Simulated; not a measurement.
# LiPNF: results and run times by method

LiPNF (SMILES [F][Li-][N+]#P) has 4 atoms, and is taken here as neutral and with spin multiplicity 1. A run at the CCSD(T)/def2-TZVPP level (123 basis functions) needed 2.6 s, on 2 threads of an Arm Neoverse V2. Every run below took under ten seconds.

Neighbour distances: P–N 1.45 Å, Li–F 1.54 Å, Li–N 1.94 Å. Single points, run with an electronic-structure code. Hardware for each run: 2 threads of an Arm Neoverse V2.
- r²SCAN-D4 (def2-SVP, 55 functions; no search from other starts): 0.97 s; energy −503.16042 hartree
- HF (STO-3G, 24 functions): 0.10 s; energy −496.03580 hartree

No ratio is drawn from the two times, since the runs differ in settings.

Another geometry was used too. Neighbour distances: P–N 1.48 Å, Li–F 1.60 Å, Li–N 2.03 Å. Single point, run with an electronic-structure code. Settings: def2-TZVPP (123 functions). CCSD(T) (7 frozen orbitals) took 2.6 s on 2 threads of an Arm Neoverse V2. Result: energy −502.87379 hartree, correlation energy −0.68256 hartree.

The CCSD(T)/def2-TZVPP run was launched with `dft run input.yaml --threads 2 --pin off --max-ram 4350MiB --events-out events.jsonl --progress --plain --runs-dir runs`.

Each time is the wall time of a single run on a shared host, where other jobs can slow it. The times of the program are those of a development build of December 2026. Unless noted, its times include a search for a lower state from other starts. The results hold for the settings shown, and need not be converged.
